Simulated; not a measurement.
The cost of calculations on C6H3NOS

C6H3NOS (SMILES N#Cc1cc(C=O)cs1) has 12 atoms, and is taken here as neutral and with spin multiplicity 1. A run at the CCSD(T)/def2-SVP level (145 basis functions) took 1.8 min, on 2 threads of an Intel Xeon at 2.5 GHz (Skylake/Cascade Lake).

Neighbour distances include: C–S 1.71 to 1.76 Å, C–O 1.22 Å, C–N 1.18 Å, C–C 1.39 to 1.48 Å. Single points, run with an electronic-structure code. Each run used 2 threads of an Intel Xeon at 2.5 GHz (Skylake/Cascade Lake).

Method   Basis                       Energy (hartree)  Correlation energy (hartree)  Wall time  Notes
MP2      def2-TZVPP (332 functions)  −757.41891        −1.51611                      54 s       13 frozen orbitals
CCSD(T)  def2-SVP (145 functions)    −756.67729        −1.32435                      1.8 min    13 frozen orbitals

No cost ratio is given, since the runs differ in settings.

Another geometry was used too. Neighbour distances include: C–S 1.70 to 1.75 Å, C–O 1.20 Å, C–N 1.15 Å, C–C 1.37 to 1.46 Å. Single point, run with an electronic-structure code. Settings: def2-SVP (145 functions); no search from other starts. r²SCAN-D4 took 7.5 s on 2 threads of an Intel Xeon at 2.5 GHz (Skylake/Cascade Lake). Result: energy −757.95783 hartree, HOMO–LUMO gap 3.53 eV.

The CCSD(T)/def2-SVP run was launched with:
    dft run input.yaml --threads 2 --pin off --max-ram 5220MiB --events-out events.jsonl --progress --plain --runs-dir runs

Times are wall-clock times, each measured once on a shared host, where other jobs can slow it. The program was a development build of December 2026, and later builds may differ in speed. Unless noted, its times include a search for a lower state from other starts. The results hold for the settings shown, and need not be converged.
